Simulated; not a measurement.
# What PBE and HSE06 cost for GaSi47C48H

The system is a supercell of composition GaSi47C48H. A run at the HSE06 level (97 atoms, 1×1×1 shifted k mesh) needed 67 s, on 8 threads of an Intel Xeon 6975P-C (Granite Rapids), building on an earlier run. Every run below took under five minutes.

Cell: 97 atoms, edges of 10.718, 10.718 and 10.129 Å, angles of 90°, 90° and 120°, 10.39 Å³ per atom. Single points with forces, computed with an electronic-structure code. Settings: no spin polarisation. Each run used 8 threads of an Intel Xeon 6975P-C (Granite Rapids).
- PBE (plane waves to 420 eV with PAW (an earlier set); 2×2×2 shifted mesh; started from an earlier run; also populations and analysis of states): 21 s; gap 2.75 eV, largest force 0.031 eV/Å
- r²SCAN (plane waves to 500 eV with PAW (an earlier set); 1×1×1 shifted mesh): 8.1 s; gap 3.32 eV, largest force 0.387 eV/Å
- HSE06 (plane waves to 420 eV with PAW (an earlier set); 1×1×1 shifted mesh; started from an earlier run; also populations and analysis of states): 67 s; gap 3.89 eV, largest force 0.271 eV/Å

No ratio to PBE is drawn for r²SCAN or HSE06, since the runs differ in settings.

The HSE06 run was launched with `dft run input.yaml --threads 8 --pin off --max-ram 19783MiB --backend cpu --events-out ev --progress --plain --runs-dir out`.

Times are wall-clock times, each measured once on a shared host, where other jobs can slow it. The program was a development build of December 2026, and later builds may differ in speed. Gaps lie between the cell's highest filled and lowest empty level on the k mesh. Results belong to these settings; their convergence is not shown here.
